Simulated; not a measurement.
[The picture that belongs here is missing.]

U⁹⁺ (Z = 92, 83 electrons) in the configuration [Xe] 4f14 5d10 6s2 6p3 (high spin). Computed with the in-house radial solver: scalar-relativistic Kohn-Sham, PBEsol, spin-polarised, spherical densities, point nucleus.

The plot shows the radial probability densities P² of 6s up, 5p up and 5d up.

> Which curve belongs to which orbital?

A is 6s up; B is 5p up; C is 5d up. 5p up: outer maximum at 0.701 bohr, ⟨r⟩ = 0.745 bohr, 3 nodes, eigenvalue −331.7 eV; 5d up: outer maximum at 0.790 bohr, ⟨r⟩ = 0.864 bohr, 2 nodes, eigenvalue −221.8 eV; 6s up: outer maximum at 1.29 bohr, ⟨r⟩ = 1.35 bohr, 5 nodes, eigenvalue −160.3 eV.

Timing: the run behind this took 0.35 s (wall time) on one thread (processor not recorded).
